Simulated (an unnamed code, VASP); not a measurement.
# Zn31S33: results and run times by method

The system is a supercell of composition Zn31S33 with a charge of −2 per cell. A run at the HSE06 level (64 atoms, 1×1×1 shifted k mesh) finished in 15 min in VASP, with 4 MPI ranks on an Intel Xeon 6975P-C (Granite Rapids).

Cell: 64 atoms, edges of 10.713 Å, angles of 90°, 19.21 Å³ per atom. Single points with forces and stress, run with VASP 6.6.1. Settings: plane waves to 400 eV with PAW (S, Zn); a 1×1×1 shifted k mesh; no spin polarisation; symmetry off.
- PBEsol: 7.9 min with 1 MPI rank on an AMD EPYC 9R45 (Zen 5); largest force 0.047 eV/Å
- HSE06 (PRECFOCK = Fast): 15 min with 4 MPI ranks on an Intel Xeon 6975P-C (Granite Rapids); largest force 0.547 eV/Å

No cost ratio is given, since the runs differ in hardware and settings. The time of HSE06 includes a first step with PBE, which took 86 s.

The cell is the same as above. Single point with forces, populations and analysis of states, run with the unnamed code. Settings: plane waves to 420 eV with PAW; a 1×1×1 shifted k mesh; no spin polarisation; symmetry off. HSE06 result: gap 3.43 eV, largest force 0.452 eV/Å.

Each step of the HSE06 (VASP) run was launched with `mpirun -np 4 vasp_std > vasp.out`.

Each time is the wall time of a single run on a host shared with other jobs, which makes it rough. The unnamed code was a development build of December 2026. Gaps lie between the cell's highest filled and lowest empty level on the k mesh. Results belong to these settings; their convergence is not shown here.
